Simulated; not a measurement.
# Timings for Ga31P33: PBEsol and HSE06

The system is a supercell of composition Ga31P33. A run at the HSE06 level (64 atoms, 1×1×1 shifted k mesh) needed 21 s, on one NVIDIA GB200 GPU and 8 threads of an Arm Neoverse V2. Every run below took under a minute.

Cell: 64 atoms, edges of 10.877 Å, angles of 90°, 20.11 Å³ per atom. Single point with forces, populations and analysis of states, run with an electronic-structure code. Settings: plane waves to 420 eV with PAW; a 1×1×1 shifted k mesh; no spin polarisation; symmetry off. HSE06 took 21 s on one NVIDIA GB200 GPU and 8 threads of an Arm Neoverse V2. Result: gap 1.39 eV, largest force 0.126 eV/Å.

Starting cell: 64 atoms, edges of 10.877 Å, angles of 90°, 20.11 Å³ per atom. Its atoms' positions may differ from those above. Relaxation of the atoms, computed with an electronic-structure code. Further output: populations. Settings: plane waves to 420 eV with PAW; a 1×1×1 shifted k mesh; no spin polarisation; symmetry off. PBEsol took 3.9 s on one NVIDIA GB200 GPU and 8 threads of an Arm Neoverse V2. Result: gap 0.94 eV.

The HSE06 run was launched with `dft run in.yaml --threads 8 --pin off --max-ram 118750MiB --runs-dir r --events-out ev --progress --plain --backend cuda --devices 0, --max-vram 170GiB`.

Times are wall-clock times, each measured once on a shared host, where other jobs can slow it. Other jobs may have used the GPU too. The times of the program are those of a development build of December 2026. Gaps lie between the cell's highest filled and lowest empty level on the k mesh. The results hold for the settings shown, and need not be converged.
